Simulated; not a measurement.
# Timings for CH5GeN: PBE, CCSD(T) and more

CH5GeN has 8 atoms, and is taken here as neutral and with spin multiplicity 1. A run at the CCSD(T)/def2-TZVPP level (180 basis functions) finished in 21 s, on 8 threads of an Arm Neoverse V1. Every run below took under a minute.

Neighbour distances: Ge–N 1.70 Å, C–N 1.44 Å, Ge–H 1.53 to 1.54 Å, C–H 1.10 Å. The geometry need not be a minimum. Single points, computed with an electronic-structure code. Each run used 8 threads of an Arm Neoverse V1.

| Method | Basis | Energy (hartree) | Correlation energy (hartree) | HOMO–LUMO gap (eV) | Wall time | Notes |
| --- | --- | --- | --- | --- | --- | --- |
| LDA | def2-TZVPP (180 functions) | −2168.83800 | – | – | 0.55 s |  |
| PBE-D4 | def2-TZVPP (180 functions) | −2172.40519 | – | – | 0.75 s |  |
| B97M-V | def2-TZVPP (180 functions) | −2172.44061 | – | – | 2.8 s |  |
| r²SCAN-D4 | def2-TZVPP (180 functions) | −2172.77135 | – | – | 1.7 s |  |
| B3LYP-D4 | def2-TZVPP (180 functions) | −2172.89700 | – | – | 1.0 s |  |
| PBE0-D4 | def2-TZVPP (180 functions) | −2172.46042 | – | 5.19 | 1.1 s |  |
| ωB97M-V | def2-TZVPP (180 functions) | −2172.66560 | – | – | 3.1 s |  |
| PBE-QIDH | def2-TZVPP (180 functions) | −2172.11420 | – | – | 1.9 s | 11 frozen orbitals |
| MP2 | def2-QZVPP (353 functions) | −2171.53500 | −0.94036 | – | 7.0 s | 11 frozen orbitals |
| RPA@PBE | def2-TZVPP (180 functions) | −2171.53915 | −1.04462 | – | 2.2 s | 11 frozen orbitals |
| CCSD(T) | def2-TZVPP (180 functions) | −2171.24508 | −0.69807 | – | 21 s | 11 frozen orbitals |

With matching settings and hardware, PBE-QIDH/def2-TZVPP took about 0.68 times as long as B97M-V/def2-TZVPP, RPA@PBE/def2-TZVPP about 0.77 times and CCSD(T)/def2-TZVPP about 7.3 times. A ratio under one can come from fewer iterations or a quieter host. No ratio to B97M-V/def2-TZVPP is drawn for MP2/def2-QZVPP, since the runs differ in settings.

The CCSD(T)/def2-TZVPP run was launched with `dft run in.yaml --threads 8 --pin off --events-out ev --progress --plain --max-ram 19148MiB`.

Each time is the wall time of a single run on a host shared with other jobs, which makes it rough. The times of the program are those of a development build of December 2026. Unless noted, its times include a search for a lower state from other starts. The results hold for the settings shown, and need not be converged.
